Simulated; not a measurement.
# The cost of calculations on C3H7GeNO

C3H7GeNO (SMILES C[O][GeH]([CH3])[C]#N) has 13 atoms, and is taken here as neutral and with spin multiplicity 1. A run at the CCSD(T)/def2-SVP level (137 basis functions) took 24 s, on 4 threads of an Arm Neoverse V2. Every run below took under a minute.

Neighbour distances include: Ge–O 1.77 Å, Ge–C 1.93 to 1.94 Å, C–O 1.41 Å, C–N 1.17 Å. Single points, computed with an electronic-structure code. Each run used 4 threads of an Arm Neoverse V2.
- MP2 (def2-TZVPP, 301 functions; 14 frozen orbitals): 6.6 s; energy −2323.65792 hartree, correlation energy −1.18083 hartree
- CCSD(T) (def2-SVP, 137 functions; 14 frozen orbitals): 24 s; energy −2322.96864 hartree, correlation energy −1.04974 hartree

No cost ratio is given, since the runs differ in settings.

Another geometry was used too. Neighbour distances include: Ge–O 1.75 Å, Ge–C 1.94 to 1.98 Å, C–O 1.41 Å, C–N 1.14 Å. Single point, run with an electronic-structure code. Settings: def2-SVP (137 functions); no search from other starts. r²SCAN-D4 took 1.6 s on 4 threads of an Arm Neoverse V2. Result: energy −2324.90900 hartree.

The CCSD(T)/def2-SVP run was launched with `dft run input.yaml --threads 4 --pin off --max-ram 7830MiB --events-out events.jsonl --progress --plain --runs-dir runs`.

Each time is the wall time of a single run on a shared host, where other jobs can slow it. The program was a development build of December 2026, and later builds may differ in speed. Unless noted, its times include a search for a lower state from other starts. Results belong to these settings; their convergence is not shown here.
